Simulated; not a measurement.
How long does CCSD(T) take for C6H5F2N?

C6H5F2N (SMILES Cc1ncc(F)cc1F) has 14 atoms, and is taken here as neutral and with spin multiplicity 1. A run at the CCSD(T)/def2-SVP level (151 basis functions) finished in 53 s, on 4 threads of an Arm Neoverse V1.

Neighbour distances: C–F 1.33 Å, C–N 1.33 Å, C–C 1.38 to 1.50 Å, C–H 1.09 to 1.10 Å. Single points, run with an electronic-structure code. Each run used 4 threads of an Arm Neoverse V1.

Method   Basis                       Energy (hartree)  Correlation energy (hartree)  Wall time  Notes
MP2      def2-TZVPP (349 functions)  −485.25690        −1.63456                      12 s       9 frozen orbitals
CCSD(T)  def2-SVP (151 functions)    −484.44882        −1.39228                      53 s       9 frozen orbitals

No ratio is drawn from the two times, since the runs differ in settings.

Another geometry was used too. Neighbour distances: C–F 1.34 to 1.35 Å, C–N 1.32 Å, C–C 1.38 to 1.49 Å, C–H 1.08 to 1.09 Å. Single point, run with an electronic-structure code. Settings: def2-SVP (151 functions); no search from other starts. r²SCAN-D4 took 2.2 s on 4 threads of an Arm Neoverse V1. Result: energy −485.46572 hartree.

The CCSD(T)/def2-SVP run was launched with:
    dft run input.yaml --threads 4 --pin off --max-ram 7830MiB --events-out events.jsonl --progress --plain --runs-dir runs

Times are wall-clock times, each measured once on a shared host, where other jobs can slow it. The times of the program are those of a development build of December 2026. Unless noted, its times include a search for a lower state from other starts. Results belong to these settings; their convergence is not shown here.
